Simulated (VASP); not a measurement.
BaSiClF4 at 2 levels of theory: results, times and hardware

The system is a crystal of composition BaSiClF4. A run at the r²SCAN level (14 atoms, 5×3×5 k mesh) finished in 18 min in VASP, with 1 MPI rank on an Intel Xeon.

Cell: 14 atoms, space group Pmn2_1, edges of 5.317, 9.511 and 4.815 Å, angles of 90°, 17.39 Å³ per atom. Single point with forces and stress, run with VASP 6.6.1. Settings: plane waves to 600 eV with PAW (Ba_sv, Cl, F, Si); a 7×4×7 k mesh; no spin polarisation. PBE took 13 min with 1 MPI rank on an Intel Xeon. Result: no gap, pressure 38.6 GPa, largest force 15.830 eV/Å.

The forces show that the atoms are well away from equilibrium.

Another cell: 14 atoms, space group Pmn2_1, edges of 5.450, 9.748 and 4.935 Å, angles of 90°, 18.73 Å³ per atom. Single point with forces and stress, run with VASP 6.6.1. Settings: plane waves to 660 eV with PAW (Ba_sv, Cl, F, Si); a 5×3×5 k mesh; no spin polarisation. r²SCAN took 18 min with 1 MPI rank on an Intel Xeon. Result: no gap, pressure 24.4 GPa, largest force 11.719 eV/Å.

The forces show that the atoms are well away from equilibrium. The time of r²SCAN includes a first step with PBE, which took 5.5 min.

Each step of the r²SCAN run was launched with:
    mpirun -np 1 vasp_std > vasp.out

Times are wall-clock times, each measured once on a host shared with other jobs, which makes it rough. The results hold for the settings shown, and need not be converged.
